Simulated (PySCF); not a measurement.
# The cost of calculations on C9H11F

C9H11F (SMILES C#CC1CCC2CC2(F)C1) has 21 atoms, and is taken here as neutral and with spin multiplicity 1. An NMR calculation at the PBE0/pcSseg-1 level (225 basis functions) needed 27 s in PySCF, on 1 thread of an AMD EPYC 9R45 (Zen 5).

Neighbour distances: C–F 1.38 Å, C–C 1.20 to 1.54 Å, C–H 1.05 to 1.10 Å. NMR calculation, computed with PySCF 2.14.0 (with in-house routines). Settings: pcSseg-1 (225 functions); density fitting. PBE0 took 27 s on 1 thread of an AMD EPYC 9R45 (Zen 5). Result: mean C shielding 142.5 ppm, mean H shielding 30.05 ppm, HOMO–LUMO gap 8.45 eV.

Another geometry was used too. Neighbour distances: C–F 1.39 Å, C–C 1.20 to 1.57 Å, C–H 1.06 to 1.10 Å. Single point, run with PySCF 2.14.0 (with in-house routines). Settings: pcseg-1 (195 functions); density fitting. BLYP took 25 s on 1 thread of an AMD EPYC 9R45 (Zen 5). Result: energy −448.99928 hartree, HOMO–LUMO gap 5.64 eV, dipole 0.84 D.

Each time is the wall time of a single run on a host shared with other jobs, which makes it rough. The results hold for the settings shown, and need not be converged.
